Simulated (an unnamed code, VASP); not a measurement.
# Timings for HO4I: r²SCAN

The system is a crystal of composition HO4I. A relaxation of cell and atoms at the r²SCAN+rVV10 level (6 atoms, 6×6×6 k mesh) needed 21 min in VASP, with 1 MPI rank on an Intel Xeon.

Starting cell: 6 atoms, space group P4/mmm, edges of 3.432, 3.432 and 4.947 Å, angles of 90°, 9.71 Å³ per atom. Relaxation of cell and atoms, computed with VASP 6.6.1. Settings: plane waves to 660 eV with PAW (H, I, O); a 6×6×6 k mesh; no spin polarisation. r²SCAN+rVV10 took 21 min with 1 MPI rank on an Intel Xeon. Result: relaxed volume 9.54 Å³/atom, no gap.

The time of r²SCAN+rVV10 includes a first relaxation with PBE, which took 3.1 min.

Starting cell: 6 atoms, space group P4/mmm, edges of 3.870, 3.870 and 5.569 Å, angles of 90°, 13.90 Å³ per atom. Relaxation of cell and atoms, computed with the unnamed code. Settings: plane waves to 420 eV with PAW; a 6×6×4 k mesh; no spin polarisation; PBEsol. Result: relaxed volume 9.71 Å³/atom, no gap.

Each step of the r²SCAN+rVV10 run was launched with `mpirun -np 1 vasp_std > vasp.out`.

Times are wall-clock times, each measured once on a shared host, where other jobs can slow it. Results belong to these settings; their convergence is not shown here.
